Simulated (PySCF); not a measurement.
# What PBE and PBE0 cost for C4H9GeNOSi

C4H9GeNOSi (SMILES [SiH3][NH][GeH2][c]1ccco1) has 17 atoms, and is taken here as neutral and with spin multiplicity 1. An NMR calculation at the PBE0/pcSseg-1 level (212 basis functions) needed 29 s in PySCF, on 1 thread of an Arm Neoverse V2.

Neighbour distances include: Ge–N 1.84 Å, Ge–C 1.93 Å, Si–N 1.74 Å, C–O 1.34 to 1.36 Å. NMR calculations, computed with PySCF 2.14.0 (with in-house routines). Settings: pcSseg-1 (212 functions); density fitting. Each one ran with 1 thread of an Arm Neoverse V2.
- PBE: 39 s; mean C shielding 44.0 ppm, mean H shielding 26.18 ppm, HOMO–LUMO gap 4.43 eV
- PBE0 (continuum solvent, tetrahydrofuran): 29 s; mean C shielding 45.1 ppm, mean H shielding 26.17 ppm, HOMO–LUMO gap 6.39 eV

No ratio is drawn from the two times, since the runs differ in settings.

Each time is the wall time of a single run on a shared host, where other jobs can slow it. Results belong to these settings; their convergence is not shown here.
